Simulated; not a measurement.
Timings for TbCl6: PBE, PBE0 and more

TbCl6 has 7 atoms, and is taken here with a charge of −2 and with spin multiplicity 6, which need not be its ground state. A run at the PBE0-D4/def2-TZVP level (315 basis functions) needed 1.9 min, on 4 threads of an Intel Xeon 6975P-C (Granite Rapids). Every run below took under five minutes.

Neighbour distances: Tb–Cl 2.73 Å. Single points, run with an electronic-structure code. Settings: def2-TZVP (315 functions); unrestricted; no search from other starts; core potential. Each one ran with 4 threads of an Intel Xeon 6975P-C (Granite Rapids).

Method      Energy (hartree)  Wall time  Notes
PBE-D4      −3584.24288       24 s       started from an earlier run
PBE0-D4     −3584.30028       1.9 min
r²SCANh-D4  −3584.89749       3.0 min    started from an earlier run

No ratio to PBE-D4 is drawn for PBE0-D4 or r²SCANh-D4, because of different settings or a start from an earlier run. The highest filled level lies above zero in at least one run, where the extra charge is then held only by the finite basis. ⟨S²⟩ of the unrestricted determinant reaches 9.77, against 8.75 for a pure spin state.

The PBE0-D4 run was launched with:
    dft run in.yaml --threads 4 --pin off --events-out ev --progress --plain --max-ram 6963MiB

Each time is the wall time of a single run on a host shared with other jobs, which makes it rough. The times of the program are those of a development build of December 2026. The results hold for the settings shown, and need not be converged.
